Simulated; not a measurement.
# The cost of calculations on WH4O5

WH4O5 has 10 atoms, and is taken here as neutral and with spin multiplicity 1. A run at the CCSD(T)/def2-SVP level (122 basis functions) needed 24 s, on 4 threads of an Arm Neoverse V2, building on an earlier run.

Neighbour distances: W–O 1.87 to 1.93 Å, O–O 1.47 Å, W–H 1.72 Å, O–H 0.97 Å. Single points, run with an electronic-structure code. Settings: no search from other starts; core potential; started from an earlier run. Hardware for each run: 4 threads of an Arm Neoverse V2.

| Method | Basis | Energy (hartree) | Correlation energy (hartree) | HOMO–LUMO gap (eV) | Dipole (D) | Wall time | Notes |
| --- | --- | --- | --- | --- | --- | --- | --- |
| PBE-D4 | def2-TZVP (219 functions) | −445.54728 | – | 2.99 | – | 2.0 s |  |
| r²SCAN-D4 | def2-TZVP (219 functions) | −445.73624 | – | 3.34 | – | 3.9 s |  |
| B3LYP-D4 | def2-TZVP (219 functions) | −445.89374 | – | 4.82 | – | 2.9 s |  |
| PBE0-D4 | def2-TZVP (219 functions) | −445.44851 | – | 5.29 | 3.12 | 3.9 s | also forces |
| ωB97X-V | def2-TZVP (219 functions) | −445.68075 | – | 9.93 | – | 8.0 s |  |
| B2PLYP | def2-TZVP (219 functions) | −445.48061 | – | – | – | 5.5 s | 5 frozen orbitals |
| MP2 | def2-TZVP (219 functions) | −444.84446 | −1.65689 | – | – | 2.8 s | 5 frozen orbitals |
| RPA@PBE | def2-TZVP (219 functions) | −445.48590 | −2.42083 | – | – | 6.0 s | 5 frozen orbitals |
| CCSD(T) | def2-SVP (122 functions) | −444.04696 | −1.37236 | – | – | 24 s | 5 frozen orbitals |

No ratio to PBE-D4/def2-TZVP is drawn for the higher levels, because of different settings or a start from an earlier run.

The CCSD(T)/def2-SVP run was launched with `dft run in.yaml --threads 4 --pin off --events-out ev --progress --plain --max-ram 4787MiB`.

Times are wall-clock times, each measured once on a shared host, where other jobs can slow it. The program was a development build of December 2026, and later builds may differ in speed. Results belong to these settings; their convergence is not shown here.
